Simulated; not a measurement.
The cost of calculations on K3AuSn4

The system is a crystal of composition K3AuSn4. A run at the r²SCAN level (16 atoms, 6×4×6 k mesh) finished in 5.0 min, on 4 threads of an Arm Neoverse N1.

Cell: 16 atoms, space group Pmmn, edges of 7.051, 12.552 and 6.585 Å, angles of 90°, 36.42 Å³ per atom. Single points with forces and stress, run with an electronic-structure code. Settings: no spin polarisation.

Method  Basis        k mesh  Gap (eV)  Pressure (GPa)  Largest force (eV/Å)  Wall time  Hardware                    Notes
PBE     PAW, 420 eV  4×2×4   0.53      0.9             0.273                 89 s       1 thread, Arm Neoverse V2
r²SCAN  PAW, 500 eV  6×4×6   0.66      −0.1            0.033                 5.0 min    4 threads, Arm Neoverse N1  also Bader charges and fields on a grid

No cost ratio is given, since the runs differ in hardware and settings.

The r²SCAN run was launched with:
    dft run input.yaml --threads 4 --pin off --max-ram 8192MiB --backend cpu --events-out ev --progress --plain --runs-dir out

Each time is the wall time of a single run on a host shared with other jobs, which makes it rough. The times of the program are those of a development build of December 2026. Gaps are read on the k mesh, which can miss the band edges. Results belong to these settings; their convergence is not shown here.
